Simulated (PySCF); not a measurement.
# How long does PBE0 take for C7H14N?

C7H14N (SMILES CC1CCC(C)[N-]C1) has 22 atoms, and is taken here with a charge of −1 and with spin multiplicity 1. An NMR calculation at the PBE0/pcSseg-1 level (206 basis functions) took 33 s in PySCF, on 1 thread of an Arm Neoverse V1. Every run below took under a minute.

Neighbour distances: C–N 1.41 to 1.42 Å, C–C 1.52 to 1.55 Å, C–H 1.10 to 1.14 Å. NMR calculation, computed with PySCF 2.14.0 (with in-house routines). Settings: pcSseg-1 (206 functions); density fitting. PBE0 took 33 s on 1 thread of an Arm Neoverse V1. Result: mean C shielding 144.0 ppm, mean H shielding 29.74 ppm, HOMO–LUMO gap 3.90 eV.

The geometry is the same as above. Single point, run with PySCF 2.14.0 (with in-house routines). Settings: ma-def2-SVP (214 functions); density fitting; continuum solvent, acetonitrile. ωB97X-D3(BJ) took 22 s on 1 thread of an Arm Neoverse V1. Result: energy −329.94933 hartree, HOMO–LUMO gap 7.82 eV.

Times are wall-clock times, each measured once on a shared host, where other jobs can slow it. Results belong to these settings; their convergence is not shown here.
